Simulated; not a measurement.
The cost of calculations on SnH3O2Cl3

SnH3O2Cl3 has 9 atoms, and is taken here as neutral and with spin multiplicity 1. A geometry optimisation at the PBE0/def2-SVP level (123 basis functions) needed 18 s, on 4 threads of an Intel Xeon 6975P-C (Granite Rapids).

Neighbour distances at the start: Sn–Cl 2.32 to 2.33 Å, Sn–O 1.95 to 1.97 Å, Cl–H 1.33 Å, O–H 0.97 Å. No bond of normal length joins SnH2O2Cl2 and HCl, which come within 2.20 Å. Geometry optimisation, run with an electronic-structure code. Settings: def2-SVP (123 functions); core potential. PBE0 took 18 s on 4 threads of an Intel Xeon 6975P-C (Granite Rapids). Result: energy −1746.11369 hartree, dipole 2.49 D.

Neighbour distances at the start: Sn–Cl 2.36 Å, Sn–O 1.99 to 2.01 Å, Cl–H 1.34 Å, O–H 0.98 Å. No bond of normal length joins SnH2O2Cl2 and HCl, which come within 2.20 Å. Geometry optimisation, run with an electronic-structure code. Settings: def2-SVP (123 functions); core potential. BLYP-D4 took 25 s on 4 threads of an Arm Neoverse V2. Result: energy −1746.63693 hartree, dipole 3.15 D.

The PBE0 run was launched with:
    dft run input.yaml --threads 4 --pin off --max-ram 5120MiB --backend cpu --events-out ev --progress --plain --runs-dir out

Times are wall-clock times, each measured once on a host shared with other jobs, which makes it rough. The times of the program are those of a development build of December 2026. Unless noted, its times include a search for a lower state from other starts. Results belong to these settings; their convergence is not shown here.
